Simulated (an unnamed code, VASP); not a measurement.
# LaPtBi at 3 levels of theory: results, times and hardware

The system is a crystal of composition LaPtBi. A run at the HSE06 level (3 atoms, 4×4×4 k mesh) finished in 71 min in VASP, with 1 MPI rank on an AMD EPYC 7R13 (Zen 3).

Cell: 3 atoms, space group F-43m, edges of 4.907 Å, angles of 60°, 27.84 Å³ per atom. Single points, run with VASP 6.6.1. Settings: plane waves to 400 eV with PAW (Bi_d, La, Pt); a 4×4×4 k mesh; no spin polarisation.

| Method | Gap (eV) | Pressure (GPa) | Wall time | Hardware | Notes |
| --- | --- | --- | --- | --- | --- |
| HSE06 | none | −0.9 | 71 min | 1 MPI rank, AMD EPYC 7R13 (Zen 3) | also fields on a grid |
| PBE0 | 0.58 | −1.0 | 42 min | 1 MPI rank, Intel Xeon Platinum 8488C (Sapphire Rapids) |  |

No ratio is drawn from the two times, since the runs differ in hardware and settings. The times of HSE06 and PBE0 include a first step with PBE, which took 17 s and 9.3 s. A busy host probably lengthened the run of HSE06.

Starting cell: 3 atoms, space group F-43m, edges of 4.905 Å, angles of 60°, 27.81 Å³ per atom. Relaxation of cell and atoms, computed with the unnamed code. Settings: plane waves to 420 eV with PAW; a 12×12×12 k mesh; no spin polarisation; PBE. Result: relaxed volume 28.25 Å³/atom, no gap.

Each step of the HSE06 run was launched with `mpirun -np 1 vasp_std > vasp.out`.

Each time is the wall time of a single run on a shared host, where other jobs can slow it. The unnamed code was a development build of December 2026. Gaps are read on the k mesh, which can miss the band edges. The results hold for the settings shown, and need not be converged.
